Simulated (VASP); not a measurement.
Zr3Sn at 3 levels of theory: results, times and hardware

The system is a crystal of composition Zr3Sn. A run at the r²SCAN level (4 atoms, 6×6×6 k mesh) took 11 min in VASP, with 1 MPI rank on an AMD EPYC (Zen 4).

Cell: 4 atoms, space group I4/mmm, edges of 5.677 Å, angles of 134.9°, 134.9° and 65.7°, 22.60 Å³ per atom. Single points with forces and stress, run with VASP 6.6.1. Settings: no spin polarisation.

Method  Basis                      k mesh  Gap (eV)  Pressure (GPa)  Wall time  Hardware                                                 Notes
LDA     PAW (Sn_d, Zr_sv), 520 eV  9×9×9   none      −6.5            8.3 min    1 MPI rank, Intel Xeon Platinum 8259CL (Cascade Lake)
PBE     PAW (Sn_d, Zr_sv), 520 eV  6×6×6   none      0.1             5.3 min    1 MPI rank, Intel Xeon Platinum 8488C (Sapphire Rapids)  also fields on a grid
r²SCAN  PAW (Sn_d, Zr_sv), 550 eV  6×6×6   none      −0.1            11 min     1 MPI rank, AMD EPYC (Zen 4)

No ratio to PBE is drawn for r²SCAN, since the runs differ in hardware and settings. The time of r²SCAN includes a first step with PBE, which took 3.2 min.

Each step of the r²SCAN run was launched with:
    mpirun -np 1 vasp_std > vasp.out

Each time is the wall time of a single run on a host shared with other jobs, which makes it rough. The results hold for the settings shown, and need not be converged.
